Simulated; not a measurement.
How long does RPA@PBE take for Pd4O3?

Pd4O3 has 7 atoms, and is taken here with a charge of +1 and with spin multiplicity 2. A run at the RPA@PBE/def2-TZVP level (253 basis functions) finished in 44 s, on 4 threads of an Intel Xeon at 2.5 GHz, building on an earlier run.

Neighbour distances: Pd–Pd 2.63 to 3.24 Å, Pd–O 1.87 to 1.91 Å. Single points, run with an electronic-structure code. Settings: def2-TZVP (253 functions); unrestricted; no search from other starts; core potential; started from an earlier run. Each one ran with 4 threads of an Intel Xeon at 2.5 GHz.

Method     Energy (hartree)  Correlation energy (hartree)  Wall time  Notes
PBE-D4     −737.00966        –                             45 s       also forces
revPBE-D4  −737.33663        –                             37 s
r²SCAN-D4  −737.18981        –                             89 s
HF         −732.48525        –                             96 s
PBE0-D4    −736.75661        –                             3.4 min
B2PLYP     −736.28197        –                             1.7 min    3 frozen orbitals
MP2        −734.94919        −2.46393                      93 s       3 frozen orbitals
RPA@PBE    −735.97733        −4.03469                      44 s       3 frozen orbitals

No ratio to PBE-D4 is drawn for the higher levels, since the runs differ in settings. ⟨S²⟩ of the unrestricted determinant reaches 3.60, against 0.75 for a pure spin state.

The RPA@PBE run was launched with:
    dft run in.yaml --threads 4 --pin off --events-out ev --progress --plain --max-ram 4787MiB

Each time is the wall time of a single run on a host shared with other jobs, which makes it rough. The program was a development build of December 2026, and later builds may differ in speed. Results belong to these settings; their convergence is not shown here.
